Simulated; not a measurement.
# What r²SCAN and CCSD(T) cost for C3H12B2NP

C3H12B2NP (SMILES BPB(N)CCC) has 19 atoms, and is taken here as neutral and with spin multiplicity 1. A run at the CCSD(T)/def2-SVP level (162 basis functions) took 46 s, on 4 threads of an Arm Neoverse V1. Every run below took under a minute.

Neighbour distances include: B–P 1.82 to 1.92 Å, C–C 1.53 to 1.54 Å, B–N 1.40 Å, B–C 1.59 Å. Single points, computed with an electronic-structure code. Hardware for each run: 4 threads of an Arm Neoverse V1.

| Method | Basis | Energy (hartree) | Correlation energy (hartree) | Wall time | Notes |
| --- | --- | --- | --- | --- | --- |
| MP2 | def2-TZVPP (396 functions) | −566.38828 | −1.10430 | 12 s | 11 frozen orbitals |
| CCSD(T) | def2-SVP (162 functions) | −565.94485 | −1.02077 | 46 s | 11 frozen orbitals |

No cost ratio is given, since the runs differ in settings.

Another geometry was used too. Neighbour distances include: B–P 1.81 to 1.88 Å, C–C 1.52 to 1.53 Å, B–N 1.38 Å, B–C 1.59 Å. Single point, computed with an electronic-structure code. Settings: def2-SVP (162 functions); no search from other starts. r²SCAN-D4 took 2.4 s on 4 threads of an Arm Neoverse V1. Result: energy −566.95203 hartree.

The CCSD(T)/def2-SVP run was launched with `dft run input.yaml --threads 4 --pin off --max-ram 7830MiB --events-out events.jsonl --progress --plain --runs-dir runs`.

Times are wall-clock times, each measured once on a host shared with other jobs, which makes it rough. The program was a development build of December 2026, and later builds may differ in speed. Unless noted, its times include a search for a lower state from other starts. Results belong to these settings; their convergence is not shown here.
